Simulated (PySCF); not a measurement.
# C2H6OS2Si: results and run times by method

C2H6OS2Si (SMILES O[SiH]1SCCS1) has 12 atoms, and is taken here as neutral and with spin multiplicity 1. An NMR calculation at the B3LYP/pcSseg-1 level (153 basis functions) needed 16 s in PySCF, on 1 thread of an Arm Neoverse V1. Every run below took under a minute.

Neighbour distances include: Si–S 2.15 Å, Si–O 1.66 Å, C–S 1.83 Å, C–C 1.51 Å. NMR calculations, computed with PySCF 2.14.0 (with in-house routines). Settings: pcSseg-1 (153 functions); density fitting. Each one ran with 1 thread of an Arm Neoverse V1.

| Method | Mean C shielding (ppm) | Mean H shielding (ppm) | HOMO–LUMO gap (eV) | Wall time |
| --- | --- | --- | --- | --- |
| KT3 | 139.4 | 28.26 | 4.84 | 23 s |
| PBE | 136.4 | 28.08 | 4.79 | 23 s |
| B3LYP | 137.0 | 28.40 | 6.50 | 16 s |
| PBE0 | 143.8 | 28.26 | 6.94 | 16 s |
| mPW1PW91 | 142.8 | 28.32 | 6.97 | 16 s |

With matching settings and hardware, PBE0 took about 0.70 times as long as PBE. A ratio under one can come from fewer iterations or a quieter host.

Each time is the wall time of a single run on a shared host, where other jobs can slow it. The results hold for the settings shown, and need not be converged.
